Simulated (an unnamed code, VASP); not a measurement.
Timings for Ba2Bi: PBE and r²SCAN

The system is a crystal of composition Ba2Bi. A run at the r²SCAN level (6 atoms, 5×5×5 k mesh) needed 5.9 min in VASP, with 1 MPI rank on an Intel Xeon 6975P-C (Granite Rapids).

Starting cell: 6 atoms, space group I4/mmm, edges of 10.380 Å, angles of 150.1°, 150.1° and 42.8°, 46.18 Å³ per atom. Relaxation of cell and atoms, computed with the unnamed code. Further output: fields on a grid. Settings: plane waves to 420 eV with PAW; a 10×10×10 k mesh; no spin polarisation; PBE. Result: relaxed volume 45.98 Å³/atom, no gap.

Another cell: 6 atoms, space group I4/mmm, edges of 5.302, 5.302 and 10.078 Å, angles of 74.7°, 74.7° and 90°, 43.82 Å³ per atom. Single point with forces and stress, run with VASP 6.6.1. Settings: plane waves to 520 eV with PAW (Ba_sv, Bi_d); a 5×5×5 k mesh; no spin polarisation. r²SCAN took 5.9 min with 1 MPI rank on an Intel Xeon 6975P-C (Granite Rapids). Result: pressure 1.4 GPa, largest force 0.520 eV/Å.

The forces show that the atoms are well away from equilibrium. The time of r²SCAN includes a first step with PBE, which took 85 s.

Each step of the r²SCAN run was launched with:
    mpirun -np 1 vasp_std > vasp.out

Times are wall-clock times, each measured once on a host shared with other jobs, which makes it rough. The results hold for the settings shown, and need not be converged.
